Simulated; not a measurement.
# How long does r²SCAN take for Li2HgTl?

The system is a crystal of composition Li2HgTl. A relaxation of cell and atoms at the r²SCAN level (4 atoms, 14×14×8 k mesh) needed 4.6 min, on 1 thread of an Arm Neoverse V1. Every run below took under five minutes.

Starting cell: 4 atoms, space group P4/mmm, edges of 3.364, 3.364 and 6.766 Å, angles of 90°, 19.14 Å³ per atom. Relaxations of cell and atoms, computed with an electronic-structure code. Settings: a 14×14×8 k mesh; no spin polarisation.
- PBE (plane waves to 420 eV with PAW): 53 s on 1 thread of an Arm Neoverse V2; relaxed volume 19.95 Å³/atom, no gap
- r²SCAN (plane waves to 500 eV with PAW): 4.6 min on 1 thread of an Arm Neoverse V1; relaxed volume 19.20 Å³/atom, no gap

No cost ratio is given, since the runs differ in hardware and settings.

The r²SCAN run was launched with `dft run input.yaml --threads 1 --pin off --max-ram 2560MiB --backend cpu --events-out ev --progress --plain --runs-dir out`.

Each time is the wall time of a single run on a shared host, where other jobs can slow it. The times of the program are those of a development build of December 2026. The results hold for the settings shown, and need not be converged.
